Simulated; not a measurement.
# What HF and r²SCAN cost for GeSiNH3Cl

GeSiNH3Cl has 7 atoms, and is taken here as neutral and with spin multiplicity 2. A run at the r²SCAN-D4/def2-SVP level (97 basis functions) took 3.3 s, on 2 threads of an Arm Neoverse V2. Every run below took under ten seconds.

Neighbour distances: Ge–Cl 2.22 Å, Ge–N 1.81 Å, Si–N 1.62 Å, Si–H 1.47 Å. No bond of normal length joins GeSiNHCl, H and H, which come within 0.79 Å. Single points, computed with an electronic-structure code. Settings: unrestricted. Each run used 2 threads of an Arm Neoverse V2.
- r²SCAN-D4 (def2-SVP, 97 functions; no search from other starts): 3.3 s; energy −2882.57447 hartree
- HF (STO-3G, 44 functions): 2.0 s; energy −2847.33443 hartree

No ratio is drawn from the two times, since the runs differ in settings. ⟨S²⟩ of the unrestricted determinant reaches 1.34, against 0.75 for a pure spin state.

The r²SCAN-D4/def2-SVP run was launched with `dft run input.yaml --threads 2 --pin off --max-ram 4350MiB --events-out events.jsonl --progress --plain --runs-dir runs`.

Each time is the wall time of a single run on a host shared with other jobs, which makes it rough. The times of the program are those of a development build of December 2026. Unless noted, its times include a search for a lower state from other starts. The results hold for the settings shown, and need not be converged.
